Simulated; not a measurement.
# What HF and r²SCAN cost for CH4FGaSi

CH4FGaSi (SMILES [F][Ga][CH2][SiH2]) has 8 atoms, and is taken here as neutral and with spin multiplicity 3, which need not be its ground state. A run at the r²SCAN-D4/def2-SVP level (98 basis functions) took 3.6 s, on 2 threads of an Arm Neoverse V1. Every run below took under ten seconds.

Neighbour distances include: Ga–F 1.81 Å, Ga–C 2.25 Å, Si–C 1.89 Å, Si–H 1.46 to 1.47 Å. Single points, computed with an electronic-structure code. Settings: unrestricted. Hardware for each run: 2 threads of an Arm Neoverse V1.
- r²SCAN-D4 (def2-SVP, 98 functions; no search from other starts): 3.6 s; energy −2354.11230 hartree
- HF (STO-3G, 41 functions): 3.9 s; energy −2324.28480 hartree

No ratio is drawn from the two times, since the runs differ in settings.

The r²SCAN-D4/def2-SVP run was launched with `dft run input.yaml --threads 2 --pin off --max-ram 4350MiB --events-out events.jsonl --progress --plain --runs-dir runs`.

Times are wall-clock times, each measured once on a host shared with other jobs, which makes it rough. The program was a development build of December 2026, and later builds may differ in speed. Unless noted, its times include a search for a lower state from other starts. The results hold for the settings shown, and need not be converged.
